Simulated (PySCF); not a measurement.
# C6H6F2O at 2 levels of theory: results, times and hardware

C6H6F2O (SMILES C#CC1COCC1(F)F) has 15 atoms, and is taken here as neutral and with spin multiplicity 1. A TDDFT calculation at the PBE0/def2-SVPD level (237 basis functions) needed 39 s in PySCF, on 1 thread of an AMD EPYC 7B13 (Zen 3).

Neighbour distances: C–F 1.36 Å, C–O 1.41 Å, C–C 1.20 to 1.55 Å, C–H 1.05 to 1.10 Å. TDDFT calculations with polarisability, computed with PySCF 2.14.0 (with in-house routines). Settings: density fitting. Each run used 1 thread of an AMD EPYC 7B13 (Zen 3).
- LDA (pcseg-1, 156 functions; 1 singlet and 2 triplets; continuum solvent, acetone): 7.5 s; lowest singlet excitation 5.91 eV, HOMO–LUMO gap 5.83 eV
- PBE0 (def2-SVPD, 237 functions; 6 singlets and 2 triplets): 39 s; lowest singlet excitation 6.66 eV, HOMO–LUMO gap 8.50 eV

No cost ratio is given, since the runs differ in settings.

Each time is the wall time of a single run on a host shared with other jobs, which makes it rough. The results hold for the settings shown, and need not be converged.
